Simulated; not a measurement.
# Sn3F2 at 2 levels of theory: results, times and hardware

The system is a crystal of composition Sn3F2. A run at the r²SCAN level (10 atoms, 12×12×2 k mesh) finished in 10 min, on 1 thread of an Intel Xeon Platinum 8259CL (Cascade Lake).

Cell: 10 atoms, space group C2/m, edges of 3.300, 3.300 and 24.185 Å, angles of 94.4°, 94.4° and 60.1°, 22.75 Å³ per atom. Single points with forces, stress, bands on a path, DOS, Bader charges, populations and fields on a grid, run with an electronic-structure code. Settings: a 12×12×2 k mesh; no spin polarisation. Hardware for each run: 1 thread of an Intel Xeon Platinum 8259CL (Cascade Lake).

| Method | Basis | Gap (eV) | Pressure (GPa) | Largest force (eV/Å) | Wall time |
| --- | --- | --- | --- | --- | --- |
| PBE | PAW, 420 eV | none | 0.0 | 0.001 | 6.6 min |
| r²SCAN | PAW, 500 eV | none | −2.3 | 0.361 | 10 min |

No cost ratio is given, since the runs differ in settings.

The r²SCAN run was launched with `dft run input.yaml --threads 1 --pin off --max-ram 2560MiB --backend cpu --events-out ev --progress --plain --runs-dir out`.

Times are wall-clock times, each measured once on a host shared with other jobs, which makes it rough. The program was a development build of December 2026, and later builds may differ in speed. The results hold for the settings shown, and need not be converged.
